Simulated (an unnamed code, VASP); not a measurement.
Timings for Au15: r²SCAN

The system is a slab of composition Au15. A run at the r²SCAN+rVV10 level (15 atoms, 9×9×1 k mesh) took 8.5 s in the unnamed code, on one NVIDIA H100 GPU and 2 threads of an AMD EPYC 7R13 (Zen 3).

Cell: 15 atoms, edges of 4.910, 4.910 and 26.369 Å, angles of 90°, 90° and 120°. Single point with forces, run with the unnamed code. Settings: plane waves to 500 eV with PAW (an earlier set); a 9×9×1 k mesh; no spin polarisation. r²SCAN+rVV10 took 8.5 s on one NVIDIA H100 GPU and 2 threads of an AMD EPYC 7R13 (Zen 3). Result: no gap, largest force 0.019 eV/Å.

Another structure of this composition: 15 atoms, edges of 4.214, 8.429 and 30.394 Å, angles of 90°. Single point with forces and stress, run with VASP 6.6.1. Settings: plane waves to 520 eV with PAW (Au); an 8×4×1 k mesh; no spin polarisation; PBE, with 4 MPI ranks on a virtual AMD Turin. Result: no gap, largest force 0.536 eV/Å.

The forces show that the atoms are well away from equilibrium. A busy host probably lengthened the run of PBE.

Times are wall-clock times, each measured once on a host shared with other jobs, which makes it rough. Other jobs may have used the GPU too. The times of the unnamed code are those of a development build of December 2026. The results hold for the settings shown, and need not be converged.
